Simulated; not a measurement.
# CdIn2Te4 at 2 levels of theory: results, times and hardware

The system is a crystal of composition CdIn2Te4. A relaxation of cell and atoms at the r²SCAN+rVV10 level (7 atoms, 6×6×6 k mesh) finished in 3.6 min, on 4 threads of an Arm Neoverse N1. Every run below took under five minutes.

Starting cell: 7 atoms, space group R-3m, edges of 14.493 Å, angles of 17.5°, 34.41 Å³ per atom. Relaxation of cell and atoms, run with an electronic-structure code. Settings: plane waves to 500 eV with PAW; a 6×6×6 k mesh; no spin polarisation. r²SCAN+rVV10 took 3.6 min on 4 threads of an Arm Neoverse N1. Result: relaxed volume 34.86 Å³/atom, gap 0.23 eV.

Starting cell: 7 atoms, space group R-3m, edges of 13.885 Å, angles of 17.6°, 30.54 Å³ per atom. Relaxation of cell and atoms, run with an electronic-structure code. Settings: plane waves to 420 eV with PAW; a 4×4×4 k mesh; no spin polarisation. PBE took 1.7 min on 1 thread of an Arm Neoverse N1. Result: relaxed volume 31.21 Å³/atom, no gap.

The r²SCAN+rVV10 run was launched with `dft run input.yaml --threads 4 --pin off --max-ram 4608MiB --backend cpu --events-out ev --progress --plain --runs-dir out`.

Each time is the wall time of a single run on a shared host, where other jobs can slow it. The program was a development build of December 2026, and later builds may differ in speed. Gaps are read on the k mesh, which can miss the band edges. The results hold for the settings shown, and need not be converged.
